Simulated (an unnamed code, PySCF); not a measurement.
# Timings for CH4Al: PBE, CCSDT(Q) and more

CH4Al has 6 atoms, and is taken here as neutral and with spin multiplicity 2. A run at the CCSDT(Q)/cc-pVDZ level (52 basis functions) finished in 30 s in the unnamed code, on 1 thread of an Arm Neoverse V2.

Neighbour distances: Al–C 1.97 Å, Al–H 1.61 Å, C–H 1.09 to 1.10 Å. Single points, computed with the unnamed code. Settings: cc-pVDZ (52 functions). Hardware for each run: 1 thread of an Arm Neoverse V2.

| Method | Energy (hartree) | Correlation energy (hartree) | Dipole (D) | Wall time | Notes |
| --- | --- | --- | --- | --- | --- |
| PBE | −282.67989 | – | – | 1.1 s | unrestricted |
| r²SCAN | −282.82817 | – | 0.77 | 2.9 s | unrestricted; also forces |
| HF | −282.07306 | – | – | 0.30 s | unrestricted |
| B3LYP | −282.90781 | – | – | 1.4 s | unrestricted |
| HSE06 | −282.70775 | – | – | 1.6 s | unrestricted |
| r²SCAN0 | −282.82297 | – | – | 2.5 s | unrestricted |
| B2PLYP | −282.70894 | – | – | 1.7 s | 6 frozen orbitals; unrestricted |
| MP2 | −282.27288 | −0.20074 | – | 0.21 s | 6 frozen orbitals; restricted open-shell; no search from other starts |
| RPA@PBE | −282.43725 | −0.37999 | – | 1.6 s | 6 frozen orbitals; unrestricted |
| SC-NEVPT2(9,9) | −282.26906 | – | – | 8.0 s | frozen core; restricted open-shell |
| BCCD | −282.30398 | −0.23092 | – | 1.7 s | 6 frozen orbitals; unrestricted |
| CCSD(T) | −282.31002 | −0.23696 | – | 4.0 s | 6 frozen orbitals; unrestricted; also forces |
| CCSDT(Q) | −282.31110 | −0.23804 | – | 30 s | 6 frozen orbitals; unrestricted |

No ratio to PBE is drawn for the higher levels, because of different settings or searches for a lower state. CCSDT(Q) lies 1.08 millihartree below CCSD(T).

Another geometry was used too. Neighbour distances: Al–C 1.97 Å, Al–H 1.61 Å, C–H 1.10 Å. Single points, computed with PySCF 2.14.0 (with in-house routines). Settings: unrestricted. Hardware for each run: 1 thread of an Arm Neoverse V2.

| Method | Basis | Energy (hartree) | Correlation energy (hartree) | Dipole (D) | Notes |
| --- | --- | --- | --- | --- | --- |
| HF | ma-def2-TZVP (100 functions) | −282.09422 | – | 0.62 | density fitting |
| PBE0-D3(BJ) | def2-TZVP (92 functions) | −282.74311 | – | 0.68 | density fitting |
| MP2 | ma-def2-TZVP (100 functions) | −282.32739 | −0.23316 | – | 6 frozen orbitals |
| CCSD(T) | ma-def2-TZVP (100 functions) | −282.36589 | −0.27166 | – | 6 frozen orbitals |

No ratio to HF/ma-def2-TZVP is drawn for PBE0-D3(BJ)/def2-TZVP, MP2/ma-def2-TZVP or CCSD(T)/ma-def2-TZVP, since the runs differ in settings. MP2/ma-def2-TZVP gives 86 % of the correlation energy of CCSD(T)/ma-def2-TZVP.

The CCSDT(Q)/cc-pVDZ run was launched with `dft run in.yaml --threads 1 --pin off --events-out ev --progress --plain --max-ram 2393MiB`.

Each time is the wall time of a single run on a host shared with other jobs, which makes it rough. The unnamed code was a development build of December 2026, and later builds may differ in speed. Unless noted, its times include a search for a lower state from other starts. Results belong to these settings; their convergence is not shown here.
